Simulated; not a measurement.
# C4H5B2F at 3 levels of theory: results, times and hardware

C4H5B2F has 12 atoms, and is taken here with a charge of −1 and with spin multiplicity 2. A run at the PBE-QIDH/def2-TZVPD level (307 basis functions) needed 73 s, on 4 threads of an Arm Neoverse V2, building on an earlier run. Every run below took under five minutes.

Neighbour distances include: C–F 1.33 Å, C–C 1.43 to 1.46 Å, B–C 1.54 to 1.76 Å, B–B 1.83 Å. Single points, run with an electronic-structure code. Settings: def2-TZVPD (307 functions); unrestricted; no search from other starts. Each run used 4 threads of an Arm Neoverse V2.

| Method | Energy (hartree) | Wall time | Notes |
| --- | --- | --- | --- |
| PBE-D4 | −304.67719 | 34 s | started from an earlier run |
| PBE0-D4 | −304.70139 | 46 s |  |
| PBE-QIDH | −304.63707 | 73 s | 7 frozen orbitals; started from an earlier run |

No ratio to PBE-D4 is drawn for PBE0-D4 or PBE-QIDH, because of different settings or a start from an earlier run. The highest filled level lies above zero in at least one run, where the extra charge is then held only by the finite basis.

The PBE-QIDH run was launched with `dft run in.yaml --threads 4 --pin off --events-out ev --progress --plain --max-ram 4787MiB`.

Each time is the wall time of a single run on a host shared with other jobs, which makes it rough. The times of the program are those of a development build of December 2026. The results hold for the settings shown, and need not be converged.
